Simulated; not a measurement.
# Timings for C3H8FN: LDA, CCSD(T) and more

C3H8FN (SMILES CC(C)(N)F) has 13 atoms, and is taken here as neutral and with spin multiplicity 1. A run at the CCSD(T)/def2-TZVPP level (267 basis functions) needed 2.7 min, on 4 threads of an AMD EPYC 7B13 (Zen 3). Every run below took under five minutes.

Neighbour distances include: C–F 1.42 Å, C–N 1.41 Å, C–C 1.51 Å, N–H 1.01 Å. Single points, computed with an electronic-structure code. Each one ran with 4 threads of an AMD EPYC 7B13 (Zen 3).

| Method | Basis | Energy (hartree) | Correlation energy (hartree) | HOMO–LUMO gap (eV) | Dipole (D) | Wall time | Notes |
| --- | --- | --- | --- | --- | --- | --- | --- |
| LDA | def2-TZVPP (267 functions) | −271.64601 | – | 6.00 | – | 1.3 s |  |
| revPBE-D4 | def2-TZVPP (267 functions) | −273.79043 | – | 5.99 | – | 2.0 s |  |
| B97M-V | def2-TZVPP (267 functions) | −273.81104 | – | 6.60 | – | 6.5 s |  |
| r²SCAN-D4 | def2-TZVPP (267 functions) | −273.70960 | – | 7.08 | 2.92 | 3.6 s | also forces |
| CAM-B3LYP-D4 | def2-TZVPP (267 functions) | −273.74731 | – | 10.51 | – | 3.2 s |  |
| HSE06-D4 | def2-TZVPP (267 functions) | −273.54037 | – | 7.52 | – | 2.6 s |  |
| PBE0-D4 | def2-TZVPP (267 functions) | −273.55539 | – | 8.30 | – | 2.4 s |  |
| PBE-QIDH | def2-TZVPP (267 functions) | −273.51480 | – | – | – | 5.5 s | 5 frozen orbitals |
| MP2 | def2-QZVPP (525 functions) | −273.34621 | −1.06355 | – | – | 24 s | 5 frozen orbitals |
| RPA@PBE | def2-TZVPP (267 functions) | −273.81184 | −1.59444 | – | – | 5.5 s | 5 frozen orbitals |
| CCSD(T) | def2-TZVPP (267 functions) | −273.33678 | −1.06688 | – | – | 2.7 min | 5 frozen orbitals |

At the same numerical settings on the same kind of machine, PBE-QIDH/def2-TZVPP took about 4.2 times as long as LDA/def2-TZVPP, RPA@PBE/def2-TZVPP about 4.2 times and CCSD(T)/def2-TZVPP about 120 times. No ratio to LDA/def2-TZVPP is drawn for r²SCAN-D4/def2-TZVPP or MP2/def2-QZVPP, since the runs differ in settings.

The CCSD(T)/def2-TZVPP run was launched with `dft run in.yaml --threads 4 --pin off --events-out ev --progress --plain --max-ram 10444MiB`.

Times are wall-clock times, each measured once on a shared host, where other jobs can slow it. The times of the program are those of a development build of December 2026. Unless noted, its times include a search for a lower state from other starts. The results hold for the settings shown, and need not be converged.
